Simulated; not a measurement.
# What LDA and CAM-B3LYP cost for WH7OF

WH7OF has 10 atoms, and is taken here as neutral and with spin multiplicity 1. A geometry optimisation at the CAM-B3LYP/def2-SVP level (95 basis functions) finished in 24 s, on 4 threads of an Intel Xeon Platinum 8488C (Sapphire Rapids).

Neighbour distances at the start: W–F 1.83 Å, W–H 1.68 to 1.71 Å, O–H 0.97 to 0.98 Å. No bond of normal length joins WH5F and H2O, which come within 1.86 Å. Geometry optimisation, run with an electronic-structure code. Settings: def2-SVP (95 functions); core potential. CAM-B3LYP took 24 s on 4 threads of an Intel Xeon Platinum 8488C (Sapphire Rapids). Result: energy −246.09244 hartree, dipole 4.29 D.

Neighbour distances at the start: W–F 1.85 Å, W–H 1.69 to 1.71 Å, O–H 0.98 to 0.99 Å. No bond of normal length joins WH5F and H2O, which come within 1.86 Å. Geometry optimisation, run with an electronic-structure code. Settings: def2-SVP (95 functions); core potential. LDA took 10 s on 2 threads of an AMD EPYC 9R45 (Zen 5). Result: energy −244.86017 hartree, dipole 4.31 D.

The CAM-B3LYP run was launched with `dft run input.yaml --threads 4 --pin off --max-ram 5120MiB --backend cpu --events-out ev --progress --plain --runs-dir out`.

Times are wall-clock times, each measured once on a shared host, where other jobs can slow it. The program was a development build of December 2026, and later builds may differ in speed. Unless noted, its times include a search for a lower state from other starts. The results hold for the settings shown, and need not be converged.
